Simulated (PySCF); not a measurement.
ZrHCl4F at 9 levels of theory: results, times and hardware

ZrHCl4F has 7 atoms, and is taken here as neutral and with spin multiplicity 1. A run at the CCSD(T)/def2-SVP level (122 basis functions) finished in 5.3 min in PySCF, on 2 threads of an Intel Xeon Platinum 8259CL (Cascade Lake). Every run below took under ten minutes.

Neighbour distances: Zr–Cl 2.31 to 2.38 Å, Zr–F 2.51 Å, F–H 0.94 Å. Single points, computed with PySCF 2.14.0. Settings: density fitting; core potential. Hardware for each run: 2 threads of an Intel Xeon Platinum 8259CL (Cascade Lake).

Method     Basis                       Energy (hartree)  Correlation energy (hartree)  HOMO–LUMO gap (eV)  Dipole (D)  Wall time  Notes
PBE-D4     def2-TZVPP (269 functions)  −1987.92206       –                             4.62                2.02        50 s
SVWN5      def2-TZVPP (269 functions)  −1982.08858       –                             4.55                2.00        32 s
r²SCAN-D4  def2-TZVPP (269 functions)  −1988.61818       –                             5.09                2.12        78 s
B3LYP-D4   def2-TZVPP (269 functions)  −1988.83423       –                             6.29                2.12        34 s
PBE0-D4    def2-TZVPP (269 functions)  −1988.03958       –                             6.76                2.14        34 s
ωB97M-V    def2-TZVPP (269 functions)  −1988.54734       –                             11.05               2.21        2.6 min
B2PLYP     def2-TZVPP (269 functions)  −1988.09227       –                             –                   –           37 s       21 frozen orbitals
MP2        def2-TZVPP (269 functions)  −1986.36871       −1.37367                      –                   –           12 s       21 frozen orbitals
CCSD(T)    def2-SVP (122 functions)    −1985.27619       −1.04496                      –                   –           5.3 min    21 frozen orbitals

On like hardware and at like settings, PBE0-D4/def2-TZVPP took about 0.68 times as long as PBE-D4/def2-TZVPP, B2PLYP/def2-TZVPP about 0.74 times and MP2/def2-TZVPP about 0.24 times. A ratio under one can come from fewer iterations or a quieter host. No ratio to PBE-D4/def2-TZVPP is drawn for ωB97M-V/def2-TZVPP or CCSD(T)/def2-SVP, because of different settings or possibly different loads on the hosts.

The CCSD(T)/def2-SVP run was launched with:
    python input.py

Times are wall-clock times, each measured once on a host shared with other jobs, which makes it rough. Results belong to these settings; their convergence is not shown here.
